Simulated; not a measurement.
# The cost of calculations on Mo23BiS48

The system is a supercell of composition Mo23BiS48 with a charge of +1 per cell. A run at the HSE06 level (72 atoms, 1×1×1 shifted k mesh) finished in 87 s, on one NVIDIA H100 GPU and 4 threads of an AMD EPYC 7R13 (Zen 3), building on an earlier run. Every run below took under five minutes.

Cell: 72 atoms, edges of 10.816, 10.816 and 12.083 Å, angles of 90°, 90° and 120°, 17.00 Å³ per atom. Single points with forces, computed with an electronic-structure code. Settings: spin-polarised; total moment held. Each one ran with one NVIDIA H100 GPU and 4 threads of an AMD EPYC 7R13 (Zen 3).
- PBE (plane waves to 420 eV with PAW (an earlier set); 2×2×2 shifted mesh; started from an earlier run; also populations, field gradients and analysis of states): 33 s; no gap, largest force 0.247 eV/Å, net moment 2.00 μB
- r²SCAN (plane waves to 500 eV with PAW (an earlier set); 1×1×1 shifted mesh): 11 s; gap 0.27 eV, largest force 0.279 eV/Å, net moment 2.00 μB
- HSE06 (plane waves to 420 eV with PAW (an earlier set); 1×1×1 shifted mesh; started from an earlier run; also populations, field gradients and analysis of states): 87 s; largest force 0.637 eV/Å

No ratio to PBE is drawn for r²SCAN or HSE06, since the runs differ in settings. At one k point in this cell, the results of HSE06 may be off.

Each time is the wall time of a single run on a shared host, where other jobs can slow it. Other jobs may have used the GPU too. The times of the program are those of a development build of December 2026. With spin, its times can include a search for a lower state. Gaps lie between the cell's highest filled and lowest empty level on the k mesh. Results belong to these settings; their convergence is not shown here.
